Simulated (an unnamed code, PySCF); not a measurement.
# C4H5NOS2: results and run times by method

C4H5NOS2 (SMILES CS(=O)c1ccsn1) has 13 atoms, and is taken here as neutral and with spin multiplicity 1.

Neighbour distances include: S–O 1.46 Å, N–S 1.63 Å, C–S 1.72 to 1.85 Å, C–N 1.31 Å. Single points, computed with the unnamed code. Each run used 4 threads of an Arm Neoverse V1.

| Method | Basis | Energy (hartree) | Wall time | Notes |
| --- | --- | --- | --- | --- |
| r²SCAN-D4 | def2-SVP (145 functions) | −1081.04990 | 2.3 s | no search from other starts |
| HF | STO-3G (53 functions) | −1066.26009 | 0.24 s |  |

No ratio is drawn from the two times, since the runs differ in settings.

Neighbour distances include: S–O 1.46 Å, N–S 1.63 Å, C–S 1.72 to 1.85 Å, C–N 1.31 Å. TDDFT calculation with polarisability, computed with PySCF 2.14.0 (with in-house routines). Settings: def2-SVPD (217 functions); density fitting; PBE0 (6 singlets and 2 triplets). Result: lowest singlet excitation 4.40 eV, HOMO–LUMO gap 5.42 eV.

The r²SCAN-D4/def2-SVP run was launched with `dft run input.yaml --threads 4 --pin off --max-ram 7830MiB --events-out events.jsonl --progress --plain --runs-dir runs`.

Each time is the wall time of a single run on a shared host, where other jobs can slow it. The unnamed code was a development build of December 2026, and later builds may differ in speed. Unless noted, its times include a search for a lower state from other starts. Results belong to these settings; their convergence is not shown here.
